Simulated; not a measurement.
# SnSiNF: results and run times by method

SnSiNF has 4 atoms, and is taken here as neutral and with spin multiplicity 3, which need not be its ground state. A run at the PBE0/def2-TZVPD level (176 basis functions) finished in 22 s, on 1 thread of an Arm Neoverse V1. Every run below took under a minute.

Neighbour distances: Sn–N 1.89 Å, Si–F 1.65 Å, Si–N 1.71 Å. Single point, computed with an electronic-structure code. Settings: def2-TZVPD (176 functions); unrestricted; core potential. PBE0 took 22 s on 1 thread of an Arm Neoverse V1. Result: energy −658.17002 hartree.

Another geometry was used too. Neighbour distances: Sn–N 1.84 Å, Si–F 1.65 Å, Si–N 1.70 Å. Single point, run with an electronic-structure code. Settings: def2-SVP (72 functions); unrestricted; no search from other starts; core potential. r²SCAN-D4 took 4.8 s on 1 thread of an Arm Neoverse V1. Result: energy −658.11812 hartree.

The PBE0/def2-TZVPD run was launched with `dft run input.yaml --threads 1 --pin off --max-ram 2610MiB --events-out events.jsonl --progress --plain --runs-dir runs`.

Times are wall-clock times, each measured once on a shared host, where other jobs can slow it. The times of the program are those of a development build of December 2026. Unless noted, its times include a search for a lower state from other starts. Results belong to these settings; their convergence is not shown here.
